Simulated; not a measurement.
# What PBE and CCSD(T) cost for CHBSi

CHBSi has 4 atoms, and is taken here as neutral and with spin multiplicity 1. A run at the CCSD(T)/def2-QZVPP level (214 basis functions) finished in 88 s, on 1 thread of an Arm Neoverse V2.

Neighbour distances: Si–C 1.68 Å, B–Si 1.86 Å, C–H 1.08 Å. Single points, computed with an electronic-structure code.

| Method | Basis | Energy (hartree) | Correlation energy (hartree) | Dipole (D) | Wall time | Hardware | Notes |
| --- | --- | --- | --- | --- | --- | --- | --- |
| PBE | cc-pVDZ (51 functions) | −352.53129 | – | – | 12 s | 1 thread, Arm Neoverse V1 | unrestricted |
| revPBE | cc-pVDZ (51 functions) | −352.70289 | – | – | 13 s | 1 thread, Arm Neoverse V1 | unrestricted |
| B97M-V | cc-pVDZ (51 functions) | −352.71012 | – | – | 60 s | 1 thread, Arm Neoverse V1 | unrestricted |
| r²SCAN | cc-pVDZ (51 functions) | −352.70327 | – | 1.52 | 32 s | 1 thread, Arm Neoverse V1 | unrestricted; also forces |
| HF | cc-pVDZ (51 functions) | −351.82748 | – | – | 3.8 s | 1 thread, Arm Neoverse V1 | unrestricted |
| B3LYP | cc-pVDZ (51 functions) | −352.78638 | – | – | 9.5 s | 1 thread, Arm Neoverse V1 | unrestricted |
| PBE0 | cc-pVDZ (51 functions) | −352.55601 | – | 1.65 | 12 s | 1 thread, Arm Neoverse V1 | unrestricted; also forces |
| ωB97M-V | cc-pVDZ (51 functions) | −352.70637 | – | 1.81 | 37 s | 1 thread, Arm Neoverse V1 | unrestricted; also forces |
| B2PLYP | cc-pVDZ (51 functions) | −352.55916 | – | – | 18 s | 1 thread, Arm Neoverse V1 | 7 frozen orbitals; unrestricted |
| MP2 | def2-SVP (51 functions) | −351.87331 | −0.19578 | – | 4.9 s | 1 thread, Arm Neoverse V1 | 7 frozen orbitals; unrestricted |
| RPA@PBE | cc-pVDZ (51 functions) | −352.25147 | −0.50568 | – | 16 s | 1 thread, Arm Neoverse V1 | 7 frozen orbitals; unrestricted |
| CCSD(T) | cc-pVDZ (51 functions) | −352.11748 | −0.36449 | – | 4.2 s | 1 thread, Arm Neoverse V1 | 7 frozen orbitals; also forces |
| CCSD(T) | def2-QZVPP (214 functions) | −352.22108 | −0.43627 | – | 88 s | 1 thread, Arm Neoverse V2 | 7 frozen orbitals |
| CCSDT(Q) | cc-pVDZ (51 functions) | −352.12383 | −0.37083 | – | 20 s | 1 thread, Arm Neoverse V1 | 7 frozen orbitals |

No ratio to PBE/cc-pVDZ is drawn for the higher levels, because of different hardware or settings or searches for a lower state. ⟨S²⟩ of the unrestricted determinant reaches 2.07, against 0.00 for a pure spin state. CCSDT(Q)/cc-pVDZ lies 6.35 millihartree below CCSD(T)/cc-pVDZ. The T1 diagnostic reaches 0.051, so coupled cluster is less dependable here than usual.

The CCSD(T)/def2-QZVPP run was launched with `dft run in.yaml --threads 1 --pin off --events-out ev --progress --plain --max-ram 2393MiB`.

Times are wall-clock times, each measured once on a shared host, where other jobs can slow it. The times of the program are those of a development build of December 2026. Unless noted, its times include a search for a lower state from other starts. The results hold for the settings shown, and need not be converged.
